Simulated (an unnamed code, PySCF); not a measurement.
# How long does CCSD(T) take for C5H8Cl2Si?

C5H8Cl2Si (SMILES C[SiH](Cl)C1=C(Cl)CC1) has 16 atoms, and is taken here as neutral and with spin multiplicity 1. A run at the CCSD(T)/def2-SVP level (164 basis functions) took 62 s in the unnamed code, on 4 threads of an Arm Neoverse V1.

Neighbour distances include: Si–Cl 2.09 Å, C–Cl 1.73 Å, Si–C 1.85 to 1.86 Å, C–C 1.35 to 1.56 Å. Single points, run with the unnamed code. Each one ran with 4 threads of an Arm Neoverse V1.
- MP2 (def2-TZVPP, 393 functions; 20 frozen orbitals): 24 s; energy −1403.38199 hartree, correlation energy −1.32403 hartree
- CCSD(T) (def2-SVP, 164 functions; 20 frozen orbitals): 62 s; energy −1402.58340 hartree, correlation energy −1.15838 hartree

No cost ratio is given, since the runs differ in settings.

Another geometry was used too. Neighbour distances include: Si–Cl 2.03 Å, C–Cl 1.70 Å, Si–C 1.87 to 1.90 Å, C–C 1.34 to 1.55 Å. NMR calculation with field gradients and fields on a grid, computed with PySCF 2.14.0 (with in-house routines). Settings: pcSseg-1 (197 functions); density fitting; PBE0. Result: mean C shielding 110.7 ppm, mean H shielding 29.43 ppm, HOMO–LUMO gap 6.66 eV.

Neighbour distances include: Si–Cl 2.03 Å, C–Cl 1.70 Å, Si–C 1.87 to 1.90 Å, C–C 1.34 to 1.55 Å. Single point, run with the unnamed code. Settings: def2-SVP (164 functions); no search from other starts. r²SCAN-D4 took 3.6 s on 4 threads of an Arm Neoverse V1. Result: energy −1404.53965 hartree.

The CCSD(T)/def2-SVP run was launched with `dft run input.yaml --threads 4 --pin off --max-ram 7830MiB --events-out events.jsonl --progress --plain --runs-dir runs`.

Times are wall-clock times, each measured once on a host shared with other jobs, which makes it rough. The unnamed code was a development build of December 2026, and later builds may differ in speed. Unless noted, its times include a search for a lower state from other starts. Results belong to these settings; their convergence is not shown here.
